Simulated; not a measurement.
# How long does CCSD(T) take for C6H7OS?

C6H7OS (SMILES Cc1cccc(S)[o+]1) has 15 atoms, and is taken here with a charge of +1 and with spin multiplicity 1. A run at the CCSD(T)/def2-SVP level (151 basis functions) finished in 53 s, on 2 threads of an Intel Xeon at 2.7 GHz. Every run below took under a minute.

Neighbour distances include: C–S 1.72 Å, C–O 1.34 to 1.36 Å, C–C 1.38 to 1.48 Å, S–H 1.35 Å. Single points, run with an electronic-structure code. Each run used 2 threads of an Intel Xeon at 2.7 GHz.
- MP2 (def2-TZVPP, 357 functions; 12 frozen orbitals): 20 s; energy −704.89773 hartree, correlation energy −1.33901 hartree
- CCSD(T) (def2-SVP, 151 functions; 12 frozen orbitals): 53 s; energy −704.26569 hartree, correlation energy −1.19115 hartree

No ratio is drawn from the two times, since the runs differ in settings.

Another geometry was used too. Neighbour distances include: C–S 1.72 Å, C–O 1.33 to 1.34 Å, C–C 1.38 to 1.48 Å, S–H 1.34 Å. Single point, computed with an electronic-structure code. Settings: def2-SVP (151 functions); no search from other starts. r²SCAN-D4 took 4.2 s on 2 threads of an Intel Xeon at 2.7 GHz. Result: energy −705.45357 hartree.

The CCSD(T)/def2-SVP run was launched with `dft run input.yaml --threads 2 --pin off --max-ram 5220MiB --events-out events.jsonl --progress --plain --runs-dir runs`.

Times are wall-clock times, each measured once on a host shared with other jobs, which makes it rough. The times of the program are those of a development build of December 2026. Unless noted, its times include a search for a lower state from other starts. Results belong to these settings; their convergence is not shown here.
